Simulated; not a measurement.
# C2H3ClF2Zn at 2 levels of theory: results, times and hardware

C2H3ClF2Zn (SMILES [F][Zn][CH](F)CCl) has 9 atoms, and is taken here as neutral and with spin multiplicity 1. A run at the r²SCAN-D4/def2-SVP level (120 basis functions) took 5.1 s, on 2 threads of an AMD EPYC 7R43 (Zen 3). Every run below took under ten seconds.

Neighbour distances include: Zn–F 1.74 Å, Zn–C 2.05 Å, C–Cl 1.80 Å, C–F 1.37 Å. Single points, computed with an electronic-structure code. Hardware for each run: 2 threads of an AMD EPYC 7R43 (Zen 3).

| Method | Basis | Energy (hartree) | HOMO–LUMO gap (eV) | Wall time | Notes |
| --- | --- | --- | --- | --- | --- |
| r²SCAN-D4 | def2-SVP (120 functions) | −2516.49286 | 3.35 | 5.1 s | no search from other starts |
| HF | STO-3G (50 functions) | −2484.49663 | – | 4.2 s |  |

No cost ratio is given, since the runs differ in settings.

The r²SCAN-D4/def2-SVP run was launched with `dft run input.yaml --threads 2 --pin off --max-ram 4350MiB --events-out events.jsonl --progress --plain --runs-dir runs`.

Each time is the wall time of a single run on a host shared with other jobs, which makes it rough. The times of the program are those of a development build of December 2026. Unless noted, its times include a search for a lower state from other starts. The results hold for the settings shown, and need not be converged.
